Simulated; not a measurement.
# ZnSiNH5S at 2 levels of theory: results, times and hardware

ZnSiNH5S has 9 atoms, and is taken here as neutral and with spin multiplicity 1. A run at the r²SCAN-D4/def2-SVP level (106 basis functions) took 2.3 s, on 2 threads of an Arm Neoverse V1. Every run below took under ten seconds.

Neighbour distances include: Si–S 2.15 Å, Si–N 1.70 Å, Zn–H 1.79 Å, S–H 1.32 Å. Single points, run with an electronic-structure code. Each one ran with 2 threads of an Arm Neoverse V1.

| Method | Basis | Energy (hartree) | Wall time | Notes |
| --- | --- | --- | --- | --- |
| r²SCAN-D4 | def2-SVP (106 functions) | −2524.23875 | 2.3 s | no search from other starts |
| HF | STO-3G (46 functions) | −2492.60082 | 4.2 s |  |

No cost ratio is given, since the runs differ in settings.

The r²SCAN-D4/def2-SVP run was launched with `dft run input.yaml --threads 2 --pin off --max-ram 4350MiB --events-out events.jsonl --progress --plain --runs-dir runs`.

Times are wall-clock times, each measured once on a host shared with other jobs, which makes it rough. The program was a development build of December 2026, and later builds may differ in speed. Unless noted, its times include a search for a lower state from other starts. The results hold for the settings shown, and need not be converged.
